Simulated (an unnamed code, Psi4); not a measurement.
# C2H3S at 2 levels of theory: results, times and hardware

C2H3S (SMILES [CH2+]C=S) has 6 atoms, and is taken here with a charge of +1 and with spin multiplicity 1. A geometry optimisation at the PBE0-D4/def2-TZVP level (117 basis functions) needed 42 s in the unnamed code, on 2 threads of an Intel Xeon Platinum 8375C (Ice Lake).

Neighbour distances at the start: C–S 1.68 Å, C–C 1.36 Å, C–H 1.08 to 1.09 Å. Geometry optimisation, computed with the unnamed code. Settings: def2-TZVP (117 functions). PBE0-D4 took 42 s on 2 threads of an Intel Xeon Platinum 8375C (Ice Lake). Result: energy −475.64994 hartree.

Another geometry was used too. Neighbour distances: C–S 1.69 Å, C–C 1.36 Å, C–H 1.08 to 1.09 Å. Single point with forces, computed with Psi4 1.11. Settings: def2-TZVP (117 functions), ωB97X. Result: energy −475.73622 hartree, HOMO–LUMO gap 4.55 eV.

The PBE0-D4 run was launched with `dft run in.yaml --threads 2 --pin off --events-out ev --progress --plain --max-ram 4352MiB`.

Times are wall-clock times, each measured once on a host shared with other jobs, which makes it rough. The times of the unnamed code are those of a development build of December 2026. Unless noted, its times include a search for a lower state from other starts. The results hold for the settings shown, and need not be converged.
